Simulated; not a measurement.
Ga8Sb8 at 6 levels of theory: results, times and hardware

Ga8Sb8 has 16 atoms, and is taken here as neutral and with spin multiplicity 1. A run at the RPA@PBE/def2-SVP level (464 basis functions) finished in 30 s, on one NVIDIA H100 GPU and 2 threads of an AMD EPYC 7R13 (Zen 3), building on an earlier run. Every run below took under a minute.

Neighbour distances: Sb–Sb 2.84 to 3.09 Å, Ga–Sb 2.67 to 3.21 Å, Ga–Ga 2.58 to 2.96 Å. Single points, run with an electronic-structure code. Settings: no search from other starts. Each run used one NVIDIA H100 GPU and 2 threads of an AMD EPYC 7R13 (Zen 3).

Method     Basis                     Energy (hartree)  Correlation energy (hartree)  HOMO–LUMO gap (eV)  Dipole (D)  Wall time  Notes
PBE-D4     def2-SVP (464 functions)  −17317.28394      –                             1.31                0.93        24 s       density fitting; core potential; started from an earlier run; also forces
r²SCAN-D4  def2-SVP (464 functions)  −17320.21728      –                             1.48                –           22 s       density fitting; core potential; started from an earlier run
HF         STO-3G (360 functions)    −65218.38111      –                             6.37                –           34 s
PBE0-D4    def2-SVP (464 functions)  −17317.62805      –                             2.42                –           25 s       density fitting; core potential; started from an earlier run
MP2        def2-SVP (464 functions)  −17301.21909      −2.80864                      –                   –           30 s       104 frozen orbitals; core potential; started from an earlier run
RPA@PBE    def2-SVP (464 functions)  −17301.99051      −3.85194                      –                   –           30 s       104 frozen orbitals; core potential; started from an earlier run

No ratio to PBE-D4/def2-SVP is drawn for the higher levels, since the runs differ in settings. A busy host probably lengthened several of these runs.

The RPA@PBE/def2-SVP run was launched with:
    dft run in.yaml --threads 2 --pin off --events-out ev --progress --plain --max-ram 32768MiB --backend cuda --devices 0, --max-vram 18GiB

Times are wall-clock times, each measured once on a shared host, where other jobs can slow it. Other jobs may have used the GPU too. The times of the program are those of a development build of December 2026. The results hold for the settings shown, and need not be converged.
